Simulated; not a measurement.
# GeSe5 at 6 levels of theory: results, times and hardware

GeSe5 has 6 atoms, and is taken here as neutral and with spin multiplicity 1. A run at the MP2/def2-TZVP level (288 basis functions) needed 21 s, on 4 threads of an Arm Neoverse V2, building on an earlier run. Every run below took under a minute.

Neighbour distances: Se–Se 2.41 to 2.51 Å, Ge–Se 2.34 to 2.39 Å. Single points, computed with an electronic-structure code. Settings: def2-TZVP (288 functions); no search from other starts; started from an earlier run. Each one ran with 4 threads of an Arm Neoverse V2.
- PBE-D4 (also forces): 7.5 s; energy −14082.83210 hartree, HOMO–LUMO gap 1.26 eV, dipole 1.02 D
- B97M-V: 25 s; energy −14082.31959 hartree, HOMO–LUMO gap 1.86 eV
- r²SCAN-D4: 13 s; energy −14084.85267 hartree, HOMO–LUMO gap 1.55 eV
- PBE0-D4: 20 s; energy −14083.24948 hartree, HOMO–LUMO gap 3.10 eV
- B2PLYP (54 frozen orbitals): 27 s; energy −14082.65094 hartree
- MP2 (54 frozen orbitals): 21 s; energy −14076.26943 hartree, correlation energy −1.56948 hartree

No ratio to PBE-D4 is drawn for the higher levels, since the runs differ in settings.

The MP2 run was launched with `dft run in.yaml --threads 4 --pin off --events-out ev --progress --plain --max-ram 4787MiB`.

Each time is the wall time of a single run on a host shared with other jobs, which makes it rough. The program was a development build of December 2026, and later builds may differ in speed. Results belong to these settings; their convergence is not shown here.
